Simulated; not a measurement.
# What PBE and r²SCAN cost for AlSi63

The system is a supercell of composition AlSi63 with a charge of −1 per cell. A run at the r²SCAN level (64 atoms, 1×1×1 shifted k mesh) took 28 s, on one NVIDIA H100 GPU and 2 threads of an AMD EPYC 7R13 (Zen 3).

Cell: 64 atoms, edges of 10.866 Å, angles of 90°, 20.04 Å³ per atom. Single points with forces and populations, computed with an electronic-structure code. Settings: no spin polarisation. Each one ran with one NVIDIA H100 GPU and 2 threads of an AMD EPYC 7R13 (Zen 3).

| Method | Basis | k mesh | Gap (eV) | Largest force (eV/Å) | Wall time | Notes |
| --- | --- | --- | --- | --- | --- | --- |
| PBE | PAW, 420 eV | 1×1×1 shifted | 1.06 | 0.025 | 28 s | symmetry off; also analysis of states |
| PBEsol | PAW, 420 eV | 3×3×3 | 0.36 | 0.089 | 50 s |  |
| r²SCAN | PAW, 500 eV | 1×1×1 shifted | 1.28 | 0.013 | 28 s | symmetry off; also analysis of states |

No ratio to PBE is drawn for r²SCAN, since the runs differ in settings.

The r²SCAN run was launched with `dft run in.yaml --threads 2 --pin off --max-ram 30400MiB --runs-dir r --events-out ev --progress --plain --backend cuda --devices 0, --max-vram 18GiB`.

Each time is the wall time of a single run on a host shared with other jobs, which makes it rough. Other jobs may have used the GPU too. The program was a development build of December 2026, and later builds may differ in speed. Gaps lie between the cell's highest filled and lowest empty level on the k mesh. Results belong to these settings; their convergence is not shown here.
